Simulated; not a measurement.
# The cost of calculations on C4H9Si

C4H9Si has 14 atoms, and is taken here as neutral and with spin multiplicity 2. A run at the CCSD(T)/def2-SVP level (119 basis functions) finished in 18 s, on 8 threads of an Arm Neoverse V2. Every run below took under a minute.

Neighbour distances: Si–C 1.85 to 1.89 Å, C–C 1.35 Å, C–H 1.10 Å. Single points, run with an electronic-structure code. Settings: def2-SVP (119 functions); unrestricted. Each run used 8 threads of an Arm Neoverse V2.

| Method | Energy (hartree) | Correlation energy (hartree) | Wall time | Notes |
| --- | --- | --- | --- | --- |
| BLYP | −446.96891 | – | 1.1 s |  |
| PBE | −446.69997 | – | 1.1 s |  |
| r²SCAN | −446.95075 | – | 2.5 s |  |
| HF | −445.40209 | – | 0.75 s |  |
| B3LYP | −447.10091 | – | 1.4 s |  |
| PBE0-D4 | −446.77004 | – | 1.4 s |  |
| ωB97M-V | −446.95121 | – | 5.1 s |  |
| B2PLYP | −446.75338 | – | 1.8 s | 9 frozen orbitals |
| MP2 | −446.02971 | −0.62762 | 0.81 s | 9 frozen orbitals |
| RPA@PBE | −446.45868 | −1.09986 | 2.2 s | 9 frozen orbitals |
| CCSD(T) | −446.12737 | −0.72529 | 18 s | 9 frozen orbitals |

No ratio to PBE is drawn for the higher levels, because of different settings or searches for a lower state. ⟨S²⟩ of the unrestricted determinant reaches 0.91, against 0.75 for a pure spin state. MP2 gives 87 % of the correlation energy of CCSD(T).

The CCSD(T) run was launched with `dft run molecule.yaml --threads 8 --pin off --max-ram 17400MiB --events-out events.jsonl --progress --plain --runs-dir runs`.

Times are wall-clock times, each measured once on a shared host, where other jobs can slow it. The program was a development build of December 2026, and later builds may differ in speed. Unless noted, its times include a search for a lower state from other starts. The results hold for the settings shown, and need not be converged.
